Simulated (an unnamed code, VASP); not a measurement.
# What LDA cost for Ni3Sn2S2

The system is a crystal of composition Ni3Sn2S2.

Starting cell: 7 atoms, space group R-3m, edges of 5.404 Å, angles of 60.7°, 16.19 Å³ per atom. Relaxations of cell and atoms, computed with the unnamed code. Settings: plane waves to 420 eV with PAW; a 6×6×6 k mesh; no spin polarisation. Each run used 1 thread of an Intel Xeon at 2.5 GHz (Skylake/Cascade Lake).

| Method | Relaxed volume (Å³/atom) | Gap (eV) | Wall time |
| --- | --- | --- | --- |
| LDA | 15.33 | none | 2.1 min |
| PBEsol | 15.77 | none | 2.0 min |

No cost ratio is given, because of possibly different numbers of steps.

Another cell: 7 atoms, space group R-3m, edges of 5.371 Å, angles of 60.6°, 15.88 Å³ per atom. Single point with forces, stress, populations and fields on a grid, run with VASP 6.6.1. Settings: plane waves to 660 eV with PAW (Ni, S, Sn_d); a 5×5×5 k mesh; spin-polarised; r²SCAN. Result: no gap, pressure 1.6 GPa, largest force 0.239 eV/Å.

Each step of the r²SCAN run was launched with `mpirun -np 1 vasp_std > vasp.out`.

Each time is the wall time of a single run on a host shared with other jobs, which makes it rough. The unnamed code was a development build of December 2026, and later builds may differ in speed. The results hold for the settings shown, and need not be converged.
